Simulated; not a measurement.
# The cost of calculations on Ti2P2Te

The system is a crystal of composition Ti2P2Te. A run at the r²SCAN level (5 atoms, 6×6×10 k mesh) needed 39 s, on 1 thread of an Arm Neoverse V1. Every run below took under five minutes.

Cell: 5 atoms, space group Cmmm, edges of 5.488, 5.488 and 3.419 Å, angles of 90°, 90° and 114.6°, 18.73 Å³ per atom. Single points with forces and stress, computed with an electronic-structure code. Settings: a 6×6×10 k mesh; no spin polarisation. Each one ran with 1 thread of an Arm Neoverse V1.
- PBE (plane waves to 420 eV with PAW; also bands on a path, DOS, Bader charges, populations and fields on a grid): 96 s; no gap, pressure 0.0 GPa, largest force 0.000 eV/Å
- r²SCAN (plane waves to 500 eV with PAW): 39 s; no gap, pressure −0.3 GPa, largest force 0.071 eV/Å

No cost ratio is given, since the runs differ in settings.

The r²SCAN run was launched with `dft run input.yaml --threads 1 --pin off --max-ram 2560MiB --backend cpu --events-out ev --progress --plain --runs-dir out`.

Times are wall-clock times, each measured once on a shared host, where other jobs can slow it. The times of the program are those of a development build of December 2026. Results belong to these settings; their convergence is not shown here.
